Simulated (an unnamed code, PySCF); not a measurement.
# What r²SCAN and CCSD(T) cost for C5H5FO

C5H5FO (SMILES Cc1occc1F) has 12 atoms, and is taken here as neutral and with spin multiplicity 1. A run at the CCSD(T)/def2-SVP level (123 basis functions) finished in 25 s in the unnamed code, on 2 threads of an Intel Xeon at 2.7 GHz.

Neighbour distances: C–F 1.33 Å, C–O 1.36 to 1.37 Å, C–C 1.37 to 1.48 Å, C–H 1.09 to 1.10 Å. Single points, run with the unnamed code. Each run used 2 threads of an Intel Xeon at 2.7 GHz.
- MP2 (def2-TZVPP, 287 functions; 7 frozen orbitals): 13 s; energy −367.93534 hartree, correlation energy −1.27872 hartree
- CCSD(T) (def2-SVP, 123 functions; 7 frozen orbitals): 25 s; energy −367.32880 hartree, correlation energy −1.09926 hartree

No ratio is drawn from the two times, since the runs differ in settings.

Another geometry was used too. Neighbour distances: C–F 1.34 Å, C–O 1.34 to 1.35 Å, C–C 1.36 to 1.49 Å, C–H 1.07 to 1.09 Å. Single point, run with PySCF 2.14.0 (with in-house routines). Settings: def2-SVP (123 functions); density fitting; continuum solvent, water. PBE0 result: energy −367.90550 hartree, HOMO–LUMO gap 6.76 eV, dipole 1.07 D.

Neighbour distances: C–F 1.34 Å, C–O 1.34 to 1.35 Å, C–C 1.36 to 1.49 Å, C–H 1.07 to 1.09 Å. Single point, computed with the unnamed code. Settings: def2-SVP (123 functions); no search from other starts. r²SCAN-D4 took 1.9 s on 2 threads of an Intel Xeon at 2.7 GHz. Result: energy −368.10682 hartree.

The CCSD(T)/def2-SVP run was launched with `dft run input.yaml --threads 2 --pin off --max-ram 4350MiB --events-out events.jsonl --progress --plain --runs-dir runs`.

Times are wall-clock times, each measured once on a host shared with other jobs, which makes it rough. The times of the unnamed code are those of a development build of December 2026. Unless noted, its times include a search for a lower state from other starts. Results belong to these settings; their convergence is not shown here.
